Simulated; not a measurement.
# How long does PBE0 take for C2H5F3GeSi?

C2H5F3GeSi (SMILES F[C](=C[SiH3])[GeH]([F])[F]) has 12 atoms, and is taken here as neutral and with spin multiplicity 3, which need not be its ground state. A run at the PBE0/def2-SVPD level (211 basis functions) took 8.1 s, on 4 threads of an Arm Neoverse V2. Every run below took under ten seconds.

Neighbour distances include: Ge–F 1.73 to 1.74 Å, Ge–C 1.94 Å, Si–C 1.89 Å, C–F 1.35 Å. Single point, computed with an electronic-structure code. Settings: def2-SVPD (211 functions); unrestricted. PBE0 took 8.1 s on 4 threads of an Arm Neoverse V2. Result: energy −2743.76680 hartree.

Another geometry was used too. Neighbour distances include: Ge–F 1.73 to 1.74 Å, Ge–C 1.98 Å, Si–C 1.88 Å, C–F 1.35 Å. Single point, run with an electronic-structure code. Settings: def2-SVP (145 functions); unrestricted; no search from other starts. r²SCAN-D4 took 3.6 s on 4 threads of an Arm Neoverse V2. Result: energy −2744.28616 hartree.

The PBE0/def2-SVPD run was launched with `dft run input.yaml --threads 4 --pin off --max-ram 7830MiB --events-out events.jsonl --progress --plain --runs-dir runs`.

Times are wall-clock times, each measured once on a shared host, where other jobs can slow it. The program was a development build of December 2026, and later builds may differ in speed. Unless noted, its times include a search for a lower state from other starts. The results hold for the settings shown, and need not be converged.
